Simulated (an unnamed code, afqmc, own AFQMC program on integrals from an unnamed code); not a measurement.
# The cost of calculations on TiNH2F3

TiNH2F3 has 7 atoms, and is taken here with a charge of +1 and with spin multiplicity 2.

Neighbour distances: Ti–F 1.74 to 1.75 Å, Ti–N 1.84 Å, N–H 1.02 Å. The geometry need not be a minimum. Single points, computed with the unnamed code. Settings: unrestricted.

| Method | Basis | Energy (hartree) | Correlation energy (hartree) | Wall time | Hardware | Notes |
| --- | --- | --- | --- | --- | --- | --- |
| PBE | def2-TZVP (181 functions) | −1204.43224 | – | 6.0 s | 2 threads, AMD EPYC 7R13 (Zen 3) |  |
| r²SCAN | def2-TZVP (181 functions) | −1204.81668 | – | 8.0 s | 2 threads, AMD EPYC 7R13 (Zen 3) |  |
| B3LYP | def2-TZVP (181 functions) | −1204.99428 | – | 5.5 s | 2 threads, AMD EPYC 7R13 (Zen 3) |  |
| PBE0 | def2-TZVP (181 functions) | −1204.42181 | – | 4.8 s | 2 threads, AMD EPYC 7R13 (Zen 3) |  |
| ωB97M-V | def2-TZVP (181 functions) | −1204.81365 | – | 16 s | 2 threads, AMD EPYC 7R13 (Zen 3) |  |
| B2PLYP | def2-TZVP (181 functions) | −1204.52853 | – | 12 s | 2 threads, AMD EPYC 7R13 (Zen 3) | 13 frozen orbitals |
| CCSD(T) | def2-TZVPP (216 functions) | −1203.51504 | −1.12756 | 12 s | 1 × NVIDIA H100 + 2 threads, AMD EPYC 7R13 (Zen 3) | 13 frozen orbitals |
| CCSD(T) | def2-QZVPP (381 functions) | −1203.63332 | −1.21332 | 49 s | 1 × NVIDIA H100 + 2 threads, AMD EPYC 7R13 (Zen 3) | 13 frozen orbitals |

No ratio to PBE/def2-TZVP is drawn for the higher levels, because of different hardware or settings or searches for a lower state.

The geometry is the same as above. Single point, run with afqmc (an in-house AFQMC program). Settings: def2-TZVP (181 functions); unrestricted; 31 correlated electrons; integrals made beforehand. AFQMC/CISD (phaseless, with the CISD trial state; statistical error 0.96 millihartree) result: energy −1203.49853 hartree.

The AFQMC/CISD/def2-TZVP run was launched with `afqmc ham --method phaseless --trial cisd --walkers 300 --populations 10 --least-time 60 --time-step 0.005 --steps-per-block 50 --equilibration-blocks 40 --max-blocks 4000 --target-error 0.00034 --factor-cut 1e-05 --start spin_pure --seed 4049 --release-times 0.24,0.48,0.8,1.2 --release-step 0.04 --release-every 5 --taylor-order 6`.

Times are wall-clock times, each measured once on a host shared with other jobs, which makes it rough. Other jobs may have used the GPU too. The unnamed code was a development build of December 2026, and later builds may differ in speed. Unless noted, its times include a search for a lower state from other starts. Results belong to these settings; their convergence is not shown here.
